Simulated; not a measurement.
# Timings for C3H8ClGa: r²SCAN, CCSD(T) and more

C3H8ClGa (SMILES C[CH]1[Cl+][GaH-]1[CH3]) has 13 atoms, and is taken here as neutral and with spin multiplicity 1. A run at the CCSD(T)/def2-SVP level (132 basis functions) needed 23 s, on 2 threads of an Intel Xeon Platinum 8259CL (Cascade Lake). Every run below took under a minute.

Neighbour distances include: Ga–Cl 2.69 Å, Ga–C 1.98 to 2.01 Å, C–Cl 1.88 Å, C–C 1.51 Å. Single points, computed with an electronic-structure code. Each one ran with 2 threads of an Intel Xeon Platinum 8259CL (Cascade Lake).
- MP2 (def2-TZVPP, 295 functions; 17 frozen orbitals): 13 s; energy −2502.01011 hartree, correlation energy −0.95584 hartree
- CCSD(T) (def2-SVP, 132 functions; 17 frozen orbitals): 23 s; energy −2501.38103 hartree, correlation energy −0.86150 hartree

No cost ratio is given, since the runs differ in settings.

Another geometry was used too. Neighbour distances include: Ga–Cl 2.36 Å, Ga–C 2.02 to 2.03 Å, C–Cl 1.87 Å, C–C 1.51 Å. Single point, run with an electronic-structure code. Settings: def2-SVP (132 functions); no search from other starts. r²SCAN-D4 took 3.6 s on 2 threads of an Intel Xeon Platinum 8259CL (Cascade Lake). Result: energy −2503.58495 hartree, HOMO–LUMO gap 5.80 eV.

The CCSD(T)/def2-SVP run was launched with `dft run input.yaml --threads 2 --pin off --max-ram 5220MiB --events-out events.jsonl --progress --plain --runs-dir runs`.

Times are wall-clock times, each measured once on a host shared with other jobs, which makes it rough. The program was a development build of December 2026, and later builds may differ in speed. Unless noted, its times include a search for a lower state from other starts. Results belong to these settings; their convergence is not shown here.
